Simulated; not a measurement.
# The cost of calculations on Pt3Ge

The system is a periodic cell of composition Pt3Ge. A relaxation of cell and atoms at the r²SCAN level (8 atoms, 8×8×10 k mesh) took 9.0 min, on 2 threads of an Intel Xeon 6975P-C (Granite Rapids).

Starting cell: 8 atoms, edges of 5.535, 5.535 and 5.588 Å, angles of 119.6°, 119.6° and 90°, 15.30 Å³ per atom. Relaxations of cell and atoms, run with an electronic-structure code. Settings: an 8×8×10 k mesh; no spin polarisation.
- PBE (plane waves to 420 eV with PAW): 2.7 min on 8 threads of an Arm Neoverse V1; relaxed volume 15.71 Å³/atom, no gap
- r²SCAN (plane waves to 500 eV with PAW; also fields on a grid): 9.0 min on 2 threads of an Intel Xeon 6975P-C (Granite Rapids); relaxed volume 15.37 Å³/atom, no gap

No cost ratio is given, since the runs differ in hardware and settings.

The r²SCAN run was launched with `dft run input.yaml --threads 2 --pin off --max-ram 5120MiB --backend cpu --events-out ev --progress --plain --runs-dir out`.

Times are wall-clock times, each measured once on a shared host, where other jobs can slow it. The program was a development build of December 2026, and later builds may differ in speed. The results hold for the settings shown, and need not be converged.
